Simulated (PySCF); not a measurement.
# What PBE and B3LYP cost for C2H7NSi2

C2H7NSi2 (SMILES N#CC[SiH2][SiH3]) has 12 atoms, and is taken here as neutral and with spin multiplicity 1. An NMR calculation at the B3LYP/pcSseg-2 level (292 basis functions) finished in 34 s in PySCF, on 1 thread of an Arm Neoverse V1. Every run below took under a minute.

Neighbour distances include: Si–Si 2.34 Å, Si–C 1.92 Å, C–N 1.16 Å, C–C 1.45 Å. NMR calculations, run with PySCF 2.14.0 (with in-house routines). Settings: pcSseg-2 (292 functions); density fitting. Hardware for each run: 1 thread of an Arm Neoverse V1.
- KT2: 48 s; mean C shielding 126.4 ppm, mean H shielding 27.81 ppm, HOMO–LUMO gap 6.07 eV
- PBE: 46 s; mean C shielding 119.7 ppm, mean H shielding 27.81 ppm, HOMO–LUMO gap 6.12 eV
- B3LYP: 34 s; mean C shielding 118.6 ppm, mean H shielding 28.15 ppm, HOMO–LUMO gap 7.65 eV
- PBE0: 38 s; mean C shielding 122.9 ppm, mean H shielding 27.96 ppm, HOMO–LUMO gap 8.05 eV
- mPW1PW91: 37 s; mean C shielding 122.2 ppm, mean H shielding 28.02 ppm, HOMO–LUMO gap 8.08 eV

With matching settings and hardware, PBE0 took about 0.84 times as long as PBE. A ratio under one can come from fewer iterations or a quieter host.

Each time is the wall time of a single run on a host shared with other jobs, which makes it rough. Results belong to these settings; their convergence is not shown here.
